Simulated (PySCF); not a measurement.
# Timings for ThH4: TPSS and M06-L

ThH4 has 5 atoms, and is taken here as neutral and with spin multiplicity 1. A run at the M06-L level (107 basis functions) needed 6.4 s in PySCF, on 2 threads of an Intel Xeon 6975P-C (Granite Rapids), building on an earlier run. Every run below took under ten seconds.

Neighbour distances: Th–H 2.06 Å. Single points with forces, run with PySCF 2.14.0. Settings: Th Stuttgart RSC 1997 with ECP60, H def2-SVP (107 functions); density fitting; started from an earlier run. Each one ran with 2 threads of an Intel Xeon 6975P-C (Granite Rapids).

| Method | Energy (hartree) | HOMO–LUMO gap (eV) | Wall time |
| --- | --- | --- | --- |
| M06-L | −410.01483 | 4.36 | 6.4 s |
| TPSS | −409.81404 | 4.07 | 6.5 s |

No cost ratio is given, because of a start from an earlier run.

The M06-L run was launched with `OMP_NUM_THREADS=2 python run.py`.

Times are wall-clock times, each measured once on a host shared with other jobs, which makes it rough. The results hold for the settings shown, and need not be converged.
